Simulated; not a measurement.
# What r²SCAN and CCSD(T) cost for C2H8OSi3

C2H8OSi3 (SMILES C#C[SiH2][SiH](O)[SiH3]) has 14 atoms, and is taken here as neutral and with spin multiplicity 1. A run at the CCSD(T)/def2-SVP level (136 basis functions) finished in 13 s, on 2 threads of an Intel Xeon 6975P-C (Granite Rapids).

Neighbour distances include: Si–Si 2.34 to 2.36 Å, Si–O 1.68 Å, Si–C 1.84 Å, C–C 1.22 Å. Single points, run with an electronic-structure code. Each one ran with 2 threads of an Intel Xeon 6975P-C (Granite Rapids).
- MP2 (def2-TZVPP, 331 functions; 18 frozen orbitals): 12 s; energy −1023.04646 hartree, correlation energy −0.91208 hartree
- CCSD(T) (def2-SVP, 136 functions; 18 frozen orbitals): 13 s; energy −1022.46473 hartree, correlation energy −0.82959 hartree

No ratio is drawn from the two times, since the runs differ in settings.

Another geometry was used too. Neighbour distances include: Si–Si 2.31 to 2.32 Å, Si–O 1.64 Å, Si–C 1.85 Å, C–C 1.20 Å. Single point, computed with an electronic-structure code. Settings: def2-SVP (136 functions); no search from other starts. r²SCAN-D4 took 1.6 s on 2 threads of an Intel Xeon 6975P-C (Granite Rapids). Result: energy −1024.12446 hartree, HOMO–LUMO gap 5.25 eV.

The CCSD(T)/def2-SVP run was launched with `dft run input.yaml --threads 2 --pin off --max-ram 5220MiB --events-out events.jsonl --progress --plain --runs-dir runs`.

Each time is the wall time of a single run on a shared host, where other jobs can slow it. The program was a development build of December 2026, and later builds may differ in speed. Unless noted, its times include a search for a lower state from other starts. The results hold for the settings shown, and need not be converged.
